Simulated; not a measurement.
# How long does BHLYP take for PHF?

PHF has 3 atoms, and is taken here as neutral and with spin multiplicity 4, which need not be its ground state. A run at the BHLYP-D4/aug-cc-pVTZ level (119 basis functions) needed 3.6 s, on 1 thread of an Arm Neoverse V1.

No bond of normal length joins P, H and F, which come within 1.26 Å. Single point with forces, computed with an electronic-structure code. Settings: aug-cc-pVTZ (119 functions); unrestricted. BHLYP-D4 took 3.6 s on 1 thread of an Arm Neoverse V1. Result: energy −441.66129 hartree, dipole 2.85 D.

Another geometry was used too. No bond of normal length joins P, H and F, which come within 1.90 Å. Single point with forces, run with an electronic-structure code. Settings: aug-cc-pVTZ (119 functions); unrestricted. PBE-D4 took 5.9 s on 1 thread of an Arm Neoverse V2. Result: energy −441.38365 hartree, dipole 4.28 D.

The BHLYP-D4 run was launched with `dft run input.yaml --threads 1 --pin off --max-ram 2560MiB --backend cpu --events-out ev --progress --plain --runs-dir out`.

Times are wall-clock times, each measured once on a shared host, where other jobs can slow it. The times of the program are those of a development build of December 2026. Unless noted, its times include a search for a lower state from other starts. Results belong to these settings; their convergence is not shown here.
